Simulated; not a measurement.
NbS2: results and run times by method

NbS2 has 3 atoms, and is taken here as neutral and with spin multiplicity 2. A run at the RPA@PBE/def2-TZVP level (114 basis functions) needed 2.6 s, on 4 threads of an Arm Neoverse V2, building on an earlier run. Every run below took under a minute.

Neighbour distances: Nb–S 2.32 Å, S–S 2.06 Å. Single points, run with an electronic-structure code. Settings: def2-TZVP (114 functions); unrestricted; core potential; started from an earlier run. Hardware for each run: 4 threads of an Arm Neoverse V2.

Method     Energy (hartree)  Correlation energy (hartree)  Wall time  Notes
PBE-D4     −853.04596        –                             2.1 s      no search from other starts
revPBE-D4  −853.27594        –                             1.9 s      no search from other starts
r²SCAN-D4  −853.33166        –                             10 s       no search from other starts
HF         −851.44341        –                             1.9 s      no search from other starts
B3LYP-D4   −853.40601        –                             5.5 s      no search from other starts
HSE06-D4   −853.05160        –                             5.5 s      no search from other starts
PBE0-D4    −853.06650        –                             17 s
MP2        −852.08970        −0.64628                      1.3 s      10 frozen orbitals; no search from other starts
RPA@PBE    −852.42093        −1.04293                      2.6 s      10 frozen orbitals; no search from other starts

No ratio to PBE-D4 is drawn for the higher levels, because of different settings or a start from an earlier run. ⟨S²⟩ of the unrestricted determinant reaches 1.74, against 0.75 for a pure spin state.

The RPA@PBE run was launched with:
    dft run in.yaml --threads 4 --pin off --events-out ev --progress --plain --max-ram 3916MiB

Each time is the wall time of a single run on a shared host, where other jobs can slow it. The program was a development build of December 2026, and later builds may differ in speed. Unless noted, its times include a search for a lower state from other starts. The results hold for the settings shown, and need not be converged.
